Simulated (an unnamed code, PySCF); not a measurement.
# The cost of calculations on C3H5F3OS

C3H5F3OS (SMILES COCSC(F)(F)F) has 13 atoms, and is taken here as neutral and with spin multiplicity 1. A run at the CCSD(T)/def2-SVP level (141 basis functions) needed 44 s in the unnamed code, on 4 threads of an Arm Neoverse V1.

Neighbour distances: C–S 1.82 to 1.87 Å, C–F 1.33 to 1.34 Å, C–O 1.36 to 1.41 Å, C–H 1.09 to 1.10 Å. NMR calculations, run with PySCF 2.14.0 (with in-house routines). Settings: density fitting. Hardware for each run: 1 thread of an Arm Neoverse V1.
- B97-D (def2-SVPD, 219 functions; continuum solvent, chloroform; also field gradients): mean C shielding 98.3 ppm, mean H shielding 27.48 ppm, HOMO–LUMO gap 5.50 eV
- revPBE (MINI, 49 functions; continuum solvent, dichloromethane): mean C shielding 141.4 ppm, mean H shielding 27.00 ppm, HOMO–LUMO gap 6.15 eV
- PBE0 (pcSseg-1, 168 functions; also field gradients and fields on a grid): mean C shielding 92.9 ppm, mean H shielding 27.43 ppm, HOMO–LUMO gap 7.88 eV

No ratio to B97-D/def2-SVPD is drawn for PBE0/pcSseg-1, since the runs differ in settings.

Another geometry was used too. Neighbour distances: C–S 1.82 to 1.86 Å, C–F 1.34 Å, C–O 1.37 to 1.41 Å, C–H 1.10 to 1.11 Å. Single points, computed with the unnamed code. Hardware for each run: 4 threads of an Arm Neoverse V1.
- MP2 (def2-TZVPP, 329 functions; 12 frozen orbitals): 10 s; energy −889.08087 hartree, correlation energy −1.65708 hartree
- CCSD(T) (def2-SVP, 141 functions; 12 frozen orbitals): 44 s; energy −888.04709 hartree, correlation energy −1.36195 hartree

No cost ratio is given, since the runs differ in settings.

Neighbour distances: C–S 1.82 to 1.87 Å, C–F 1.33 to 1.34 Å, C–O 1.36 to 1.41 Å, C–H 1.09 to 1.10 Å. Single point, computed with the unnamed code. Settings: def2-SVP (141 functions); no search from other starts. r²SCAN-D4 took 1.9 s on 4 threads of an Arm Neoverse V1. Result: energy −889.50067 hartree.

The CCSD(T)/def2-SVP run was launched with `dft run input.yaml --threads 4 --pin off --max-ram 7830MiB --events-out events.jsonl --progress --plain --runs-dir runs`.

Each time is the wall time of a single run on a shared host, where other jobs can slow it. The unnamed code was a development build of December 2026, and later builds may differ in speed. Unless noted, its times include a search for a lower state from other starts. The results hold for the settings shown, and need not be converged.
